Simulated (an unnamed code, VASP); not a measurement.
How long does HSE06 take for NaZnSb?

The system is a crystal of composition NaZnSb. A run at the HSE06 level (6 atoms, 2×2×1 k mesh) finished in 8.9 min in VASP, with 1 MPI rank on an AMD EPYC 9R14 (Zen 4).

Starting cell: 6 atoms, space group P4/nmm, edges of 4.430, 4.430 and 7.405 Å, angles of 90°, 24.22 Å³ per atom. Relaxation of cell and atoms, computed with the unnamed code. Settings: plane waves to 420 eV with PAW; an 8×8×6 k mesh; no spin polarisation; PBE. Result: relaxed volume 24.98 Å³/atom, no gap.

Another cell: 6 atoms, space group P4/nmm, edges of 4.445, 4.445 and 7.499 Å, angles of 90°, 24.69 Å³ per atom. Single point with forces, stress and fields on a grid, run with VASP 6.6.1. Settings: plane waves to 400 eV with PAW (Na_pv, Sb, Zn); a 2×2×1 k mesh; no spin polarisation. HSE06 took 8.9 min with 1 MPI rank on an AMD EPYC 9R14 (Zen 4). Result: gap 0.38 eV, pressure 0.2 GPa, largest force 0.363 eV/Å.

The time of HSE06 includes a first step with PBE, which took 9.5 s.

Each step of the HSE06 run was launched with:
    mpirun -np 1 vasp_std > vasp.out

Times are wall-clock times, each measured once on a shared host, where other jobs can slow it. The unnamed code was a development build of December 2026. Gaps are read on the k mesh, which can miss the band edges. The 2×2×1 mesh is coarse, and a denser one would cost more. The results hold for the settings shown, and need not be converged.
